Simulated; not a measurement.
# The cost of calculations on MgAlH3O

MgAlH3O has 6 atoms, and is taken here as neutral and with spin multiplicity 1. A run at the CCSD(T)/def2-TZVPP level (147 basis functions) finished in 20 s, on 2 threads of an Arm Neoverse V2. Every run below took under a minute.

Neighbour distances include: Mg–Al 2.73 Å, Al–O 1.71 Å, Al–H 1.61 Å, Mg–H 1.71 Å. Single points, computed with an electronic-structure code. Settings: def2-TZVPP (147 functions). Each run used 2 threads of an Arm Neoverse V2.

| Method | Energy (hartree) | Correlation energy (hartree) | HOMO–LUMO gap (eV) | Wall time | Notes |
| --- | --- | --- | --- | --- | --- |
| PBE-D4 | −519.25614 | – | – | 1.4 s |  |
| r²SCAN-D4 | −519.50539 | – | – | 2.9 s |  |
| B3LYP-D4 | −519.65609 | – | – | 1.9 s |  |
| PBE0-D4 | −519.29819 | – | 4.45 | 1.9 s |  |
| ωB97M-V | −519.54023 | – | – | 6.5 s |  |
| CCSD(T) | −518.77579 | −0.56757 | – | 20 s | 7 frozen orbitals |

On like hardware and at like settings, r²SCAN-D4 took about 2.1 times as long as PBE-D4, ωB97M-V about 4.8 times and CCSD(T) about 14 times.

The CCSD(T) run was launched with `dft run in.yaml --threads 2 --pin off --events-out ev --progress --plain --max-ram 4352MiB`.

Each time is the wall time of a single run on a host shared with other jobs, which makes it rough. The program was a development build of December 2026, and later builds may differ in speed. Unless noted, its times include a search for a lower state from other starts. Results belong to these settings; their convergence is not shown here.
